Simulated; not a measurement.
Timings for C4H5ClO: PBE, CCSD(T) and more

C4H5ClO (SMILES CC(=C=O)CCl) has 11 atoms, and is taken here as neutral and with spin multiplicity 1. A run at the CCSD(T)/def2-TZVPP level (267 basis functions) took 4.4 min, on 4 threads of an Arm Neoverse V1.

Neighbour distances: C–Cl 1.81 Å, C–O 1.16 Å, C–C 1.31 to 1.50 Å, C–H 1.09 Å. Single points, computed with an electronic-structure code. Each one ran with 4 threads of an Arm Neoverse V1.

Method     Basis                       Energy (hartree)  Correlation energy (hartree)  HOMO–LUMO gap (eV)  Dipole (D)  Wall time  Notes
PBE-D4     def2-TZVPP (267 functions)  −690.47548        –                             3.36                1.85        2.8 s      also forces
r²SCAN-D4  def2-TZVPP (267 functions)  −690.77683        –                             3.81                1.95        6.0 s      also forces
B3LYP-D4   def2-TZVPP (267 functions)  −690.96826        –                             5.21                1.91        5.5 s      also forces
PBE0-D4    def2-TZVPP (267 functions)  −690.52119        –                             5.68                –           3.3 s
ωB97X-V    def2-TZVPP (267 functions)  −690.79362        –                             10.32               –           8.5 s
B2PLYP     def2-TZVPP (267 functions)  −690.61575        –                             –                   –           7.0 s      10 frozen orbitals
MP2        def2-QZVPP (505 functions)  −689.98424        −1.14444                      –                   –           33 s       10 frozen orbitals
CCSD(T)    def2-TZVPP (267 functions)  −689.97081        −1.15386                      –                   –           4.4 min    10 frozen orbitals

At the same numerical settings on the same kind of machine, r²SCAN-D4/def2-TZVPP took about 2.1 times as long as PBE-D4/def2-TZVPP, and B3LYP-D4/def2-TZVPP about 2.0 times. No ratio to PBE-D4/def2-TZVPP is drawn for the other higher levels, since the runs differ in settings.

The CCSD(T)/def2-TZVPP run was launched with:
    dft run in.yaml --threads 4 --pin off --events-out ev --progress --plain --max-ram 10444MiB

Each time is the wall time of a single run on a shared host, where other jobs can slow it. The program was a development build of December 2026, and later builds may differ in speed. Unless noted, its times include a search for a lower state from other starts. The results hold for the settings shown, and need not be converged.
